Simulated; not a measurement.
# Si2HS at 6 levels of theory: results, times and hardware

Si2HS has 4 atoms, and is taken here with a charge of +1 and with spin multiplicity 1. A run at the CCSD(T)/def2-TZVPP level (140 basis functions) needed 2.0 s, on 2 threads of an AMD EPYC 9R45 (Zen 5). Every run below took under ten seconds.

Neighbour distances: Si–S 2.14 Å, Si–Si 2.59 Å, S–H 1.37 Å. Single points, computed with an electronic-structure code. Settings: def2-TZVPP (140 functions). Each one ran with 2 threads of an AMD EPYC 9R45 (Zen 5).
- PBE-D4: 0.45 s; energy −977.01161 hartree
- r²SCAN-D4: 0.85 s; energy −977.37629 hartree
- B3LYP-D4: 0.65 s; energy −977.52461 hartree
- PBE0-D4: 0.60 s; energy −977.08476 hartree, HOMO–LUMO gap 3.28 eV
- ωB97M-V: 1.6 s; energy −977.41051 hartree
- CCSD(T) (15 frozen orbitals): 2.0 s; energy −976.09231 hartree, correlation energy −0.41676 hartree

On like hardware and at like settings, CCSD(T) took about 1.2 times as long as ωB97M-V.

The CCSD(T) run was launched with `dft run in.yaml --threads 2 --pin off --events-out ev --progress --plain --max-ram 4352MiB`.

Each time is the wall time of a single run on a shared host, where other jobs can slow it. The times of the program are those of a development build of December 2026. Unless noted, its times include a search for a lower state from other starts. The results hold for the settings shown, and need not be converged.
